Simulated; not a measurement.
How long does r²SCAN take for CuSi2NH6O?

CuSi2NH6O has 11 atoms, and is taken here as neutral and with spin multiplicity 1. A run at the r²SCAN-D4/def2-SVP level (125 basis functions) finished in 3.9 s, on 2 threads of an Arm Neoverse V2.

Neighbour distances include: Cu–Si 2.43 Å, Si–O 1.50 Å, Si–N 1.72 to 1.74 Å, Cu–H 1.50 to 1.52 Å. Single points, computed with an electronic-structure code. Hardware for each run: 2 threads of an Arm Neoverse V2.

Method     Basis                     Energy (hartree)  HOMO–LUMO gap (eV)  Wall time  Notes
r²SCAN-D4  def2-SVP (125 functions)  −2352.42744       2.65                3.9 s      no search from other starts
HF         STO-3G (52 functions)     −2322.51431       –                   1.9 s

No cost ratio is given, since the runs differ in settings.

The r²SCAN-D4/def2-SVP run was launched with:
    dft run input.yaml --threads 2 --pin off --max-ram 4350MiB --events-out events.jsonl --progress --plain --runs-dir runs

Each time is the wall time of a single run on a host shared with other jobs, which makes it rough. The program was a development build of December 2026, and later builds may differ in speed. Unless noted, its times include a search for a lower state from other starts. Results belong to these settings; their convergence is not shown here.
